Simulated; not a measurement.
# How long does CCSD(T) take for C2H6NO?

C2H6NO has 10 atoms, and is taken here with a charge of +1 and with spin multiplicity 1. A run at the CCSD(T)/def2-TZVPP level (208 basis functions) finished in 50 s, on 4 threads of an Arm Neoverse V1. Every run below took under a minute.

Neighbour distances include: C–N 1.14 Å, C–C 1.43 Å, O–H 0.96 Å, N–H 1.14 Å. No bond of normal length joins H2O and C2H4N, which come within 1.34 Å. Single points, run with an electronic-structure code. Settings: def2-TZVPP (208 functions). Hardware for each run: 4 threads of an Arm Neoverse V1.
- PBE-D4: 1.1 s; energy −209.37296 hartree
- r²SCAN-D4: 2.2 s; energy −209.50235 hartree
- B3LYP-D4: 1.4 s; energy −209.63389 hartree
- PBE0-D4: 1.5 s; energy −209.38025 hartree, HOMO–LUMO gap 10.13 eV
- ωB97M-V: 4.5 s; energy −209.53254 hartree
- CCSD(T) (4 frozen orbitals): 50 s; energy −209.21539 hartree, correlation energy −0.82894 hartree

On like hardware and at like settings, r²SCAN-D4 took about 2.0 times as long as PBE-D4, ωB97M-V about 4.1 times and CCSD(T) about 45 times.

The CCSD(T) run was launched with `dft run in.yaml --threads 4 --pin off --events-out ev --progress --plain --max-ram 9574MiB`.

Times are wall-clock times, each measured once on a host shared with other jobs, which makes it rough. The times of the program are those of a development build of December 2026. Unless noted, its times include a search for a lower state from other starts. The results hold for the settings shown, and need not be converged.
